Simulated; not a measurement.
# Fe3Ge2: results and run times by method

The system is a crystal of composition Fe3Ge2. A relaxation of cell and atoms at the r²SCAN level (5 atoms, 12×12×8 k mesh) finished in 16 min, on 1 thread of an Arm Neoverse V2.

Starting cell: 5 atoms, space group P-6m2, edges of 4.005, 4.005 and 4.918 Å, angles of 90°, 90° and 120°, 13.67 Å³ per atom. Relaxations of cell and atoms, run with an electronic-structure code. Further output: populations. Settings: a 12×12×8 k mesh; spin-polarised.

| Method | Basis | Relaxed volume (Å³/atom) | Gap (eV) | Net moment (μB) | Wall time | Hardware | Notes |
| --- | --- | --- | --- | --- | --- | --- | --- |
| PBE | PAW, 420 eV | 13.62 | none | 5.67 | 7.2 min | 1 thread, Intel Xeon Platinum 8375C (Ice Lake) | also fields on a grid |
| r²SCAN | PAW, 500 eV | 13.74 | none | 6.97 | 16 min | 1 thread, Arm Neoverse V2 |  |

No ratio is drawn from the two times, since the runs differ in hardware and settings.

The r²SCAN run was launched with `dft run input.yaml --threads 1 --pin off --max-ram 2560MiB --backend cpu --events-out ev --progress --plain --runs-dir out`.

Times are wall-clock times, each measured once on a shared host, where other jobs can slow it. The program was a development build of December 2026, and later builds may differ in speed. With spin, its times can include a search for a lower state. Some runs may not have reached the lowest state. Results belong to these settings; their convergence is not shown here.
